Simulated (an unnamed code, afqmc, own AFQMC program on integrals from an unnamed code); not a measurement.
# Timings for Ge2H3: PBE, CCSD(T) and more

Ge2H3 has 5 atoms, and is taken here as neutral and with spin multiplicity 2. A run at the CCSD(T)/def2-QZVPPD level (289 basis functions) finished in 15 s in the unnamed code, on one NVIDIA H100 GPU and 1 thread of an AMD EPYC 7R13 (Zen 3).

Neighbour distances: Ge–Ge 2.41 Å, Ge–H 1.55 to 1.60 Å. The geometry need not be a minimum. Single points, run with the unnamed code.

| Method | Basis | Energy (hartree) | Correlation energy (hartree) | Wall time | Hardware | Notes |
| --- | --- | --- | --- | --- | --- | --- |
| LDA | cc-pVDZ (69 functions) | −4149.33338 | – | 1.8 s | 1 thread, AMD EPYC 9R14 (Zen 4) | unrestricted |
| PBE | cc-pVDZ (69 functions) | −4155.05087 | – | 3.5 s | 1 thread, AMD EPYC 9R14 (Zen 4) | unrestricted |
| r²SCAN | cc-pVDZ (69 functions) | −4155.65986 | – | 10 s | 1 thread, AMD EPYC 9R14 (Zen 4) | unrestricted |
| HF | cc-pVDZ (69 functions) | −4152.36079 | – | 2.5 s | 1 thread, AMD EPYC 9R14 (Zen 4) | unrestricted |
| B3LYP | cc-pVDZ (69 functions) | −4155.78378 | – | 3.2 s | 1 thread, AMD EPYC 9R14 (Zen 4) | unrestricted |
| PBE0 | cc-pVDZ (69 functions) | −4155.15948 | – | 3.2 s | 1 thread, AMD EPYC 9R14 (Zen 4) | unrestricted |
| ωB97M-V | cc-pVDZ (69 functions) | −4155.44111 | – | 13 s | 1 thread, AMD EPYC 9R14 (Zen 4) | unrestricted |
| B2PLYP | cc-pVDZ (69 functions) | −4154.84064 | – | 3.8 s | 1 thread, AMD EPYC 9R14 (Zen 4) | 28 frozen orbitals; unrestricted |
| MP2 | cc-pVDZ (69 functions) | −4152.52270 | −0.16190 | 3.9 s | 1 thread, AMD EPYC 9R14 (Zen 4) | 28 frozen orbitals; unrestricted |
| RPA@PBE | cc-pVDZ (69 functions) | −4152.66378 | −0.34215 | 6.0 s | 1 thread, AMD EPYC 9R14 (Zen 4) | 28 frozen orbitals; unrestricted |
| MRCISD+Q(3,3) | cc-pVDZ (69 functions) | −4152.56823 | – | 11 s | 1 thread, AMD EPYC 9R14 (Zen 4) | frozen core; restricted open-shell |
| CCSD(T) | cc-pVDZ (69 functions) | −4152.56859 | −0.20779 | 10 s | 1 thread, AMD EPYC 9R14 (Zen 4) | 28 frozen orbitals; unrestricted |
| CCSD(T) | def2-QZVPPD (289 functions) | −4152.77027 | −0.25929 | 15 s | 1 × NVIDIA H100 + 1 thread, AMD EPYC 7R13 (Zen 3) | 28 frozen orbitals; unrestricted |
| CCSDT | STO-3G (39 functions) | −4105.24894 | −0.09226 | 26 s | 1 thread, AMD EPYC 9R14 (Zen 4) | 18 frozen orbitals; unrestricted; also forces |
| CCSDT(Q) | cc-pVDZ (69 functions) | −4152.57028 | −0.20948 | 32 s | 1 thread, AMD EPYC 9R14 (Zen 4) | 28 frozen orbitals; unrestricted |

No ratio to PBE/cc-pVDZ is drawn for the higher levels, because of different hardware or settings or searches for a lower state. CCSDT(Q)/cc-pVDZ lies 1.69 millihartree below CCSD(T)/cc-pVDZ.

The geometry is the same as above. Single points, computed with afqmc (an in-house AFQMC program). Settings: unrestricted; 11 correlated electrons; integrals made beforehand.

| Method | Basis | Energy (hartree) | Hardware | Notes |
| --- | --- | --- | --- | --- |
| AFQMC/HF | cc-pVDZ (69 functions) | −4152.57109 | 1 thread, Arm Neoverse V1 | phaseless, with the HF trial state; statistical error 1.08 millihartree |
| AFQMC/HF | aug-cc-pVDZ (99 functions) | −4152.58193 | 1 × NVIDIA H100 + 2 threads, AMD EPYC 7R13 (Zen 3) | phaseless, with the HF trial state; statistical error 1.00 millihartree |

The CCSD(T)/def2-QZVPPD run was launched with `dft run in.yaml --threads 1 --pin off --events-out ev --progress --plain --max-ram 16896MiB --backend cuda --devices 0, --max-vram 18GiB`.

Each time is the wall time of a single run on a host shared with other jobs, which makes it rough. Other jobs may have used the GPU too. The times of the unnamed code are those of a development build of December 2026. Unless noted, its times include a search for a lower state from other starts. The results hold for the settings shown, and need not be converged.
